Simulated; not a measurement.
Ge2H6O at 3 levels of theory: results, times and hardware

Ge2H6O has 9 atoms, and is taken here as neutral and with spin multiplicity 3, which need not be its ground state. A run at the PBE0-D4/def2-TZVP level (163 basis functions) took 6.0 s, on 4 threads of an Arm Neoverse V2. Every run below took under ten seconds.

Neighbour distances: Ge–O 1.78 Å, Ge–H 1.53 to 1.54 Å. Single points, computed with an electronic-structure code. Settings: def2-TZVP (163 functions); unrestricted; no search from other starts. Each one ran with 4 threads of an Arm Neoverse V2.

Method     Energy (hartree)  Wall time  Notes
PBE-D4     −4231.96457       2.2 s      started from an earlier run
r²SCAN-D4  −4232.62211       6.5 s      started from an earlier run
PBE0-D4    −4232.06482       6.0 s

No ratio to PBE-D4 is drawn for r²SCAN-D4 or PBE0-D4, because of different settings or a start from an earlier run.

The PBE0-D4 run was launched with:
    dft run in.yaml --threads 4 --pin off --events-out ev --progress --plain --max-ram 3916MiB

Each time is the wall time of a single run on a shared host, where other jobs can slow it. The program was a development build of December 2026, and later builds may differ in speed. The results hold for the settings shown, and need not be converged.
